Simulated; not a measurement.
C2H10AlNO at 2 levels of theory: results, times and hardware

C2H10AlNO has 15 atoms, and is taken here with a charge of +1 and with spin multiplicity 2. A run at the PBE0/def2-SVPD level (187 basis functions) took 7.8 s, on 2 threads of an Arm Neoverse V2. Every run below took under a minute.

Neighbour distances include: Al–O 1.76 Å, Al–N 2.06 Å, Al–C 1.97 to 1.98 Å, O–H 0.96 Å. Single point, run with an electronic-structure code. Settings: def2-SVPD (187 functions); unrestricted. PBE0 took 7.8 s on 2 threads of an Arm Neoverse V2. Result: energy −453.85070 hartree.

Another geometry was used too. Neighbour distances include: Al–O 1.95 Å, Al–N 2.30 Å, Al–C 2.21 Å, O–H 1.07 Å. The geometry need not be a minimum. Single point, computed with an electronic-structure code. Settings: def2-TZVPP (306 functions); restricted open-shell. BHLYP took 23 s on 4 threads of an Arm Neoverse V1. Result: energy −454.25019 hartree.

The PBE0/def2-SVPD run was launched with:
    dft run input.yaml --threads 2 --pin off --max-ram 5220MiB --events-out events.jsonl --progress --plain --runs-dir runs

Each time is the wall time of a single run on a host shared with other jobs, which makes it rough. The times of the program are those of a development build of December 2026. Unless noted, its times include a search for a lower state from other starts. Results belong to these settings; their convergence is not shown here.
